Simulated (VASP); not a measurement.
Hf2ZrGe3 at 2 levels of theory: results, times and hardware

The system is a crystal of composition Hf2ZrGe3. A run at the r²SCAN level (6 atoms, 8×8×4 k mesh) finished in 11 min in VASP, with 1 MPI rank on an Intel Xeon.

Cell: 6 atoms, space group P-4m2, edges of 3.819, 3.819 and 7.857 Å, angles of 90°, 19.10 Å³ per atom. Single points with forces and stress, run with VASP 6.6.1. Settings: an 8×8×4 k mesh; no spin polarisation.

Method  Basis                             Gap (eV)  Pressure (GPa)  Largest force (eV/Å)  Wall time  Hardware                      Notes
PBE     PAW (Ge_d, Hf_pv, Zr_sv), 500 eV  none      −0.3            0.027                 2.7 min    1 MPI rank, AMD EPYC (Zen 5)
r²SCAN  PAW (Ge_d, Hf_pv, Zr_sv), 550 eV  none      −2.3            0.133                 11 min     1 MPI rank, Intel Xeon        also fields on a grid

No cost ratio is given, since the runs differ in hardware and settings. The time of r²SCAN includes a first step with PBE, which took 3.5 min.

Each step of the r²SCAN run was launched with:
    mpirun -np 1 vasp_std > vasp.out

Each time is the wall time of a single run on a shared host, where other jobs can slow it. The results hold for the settings shown, and need not be converged.
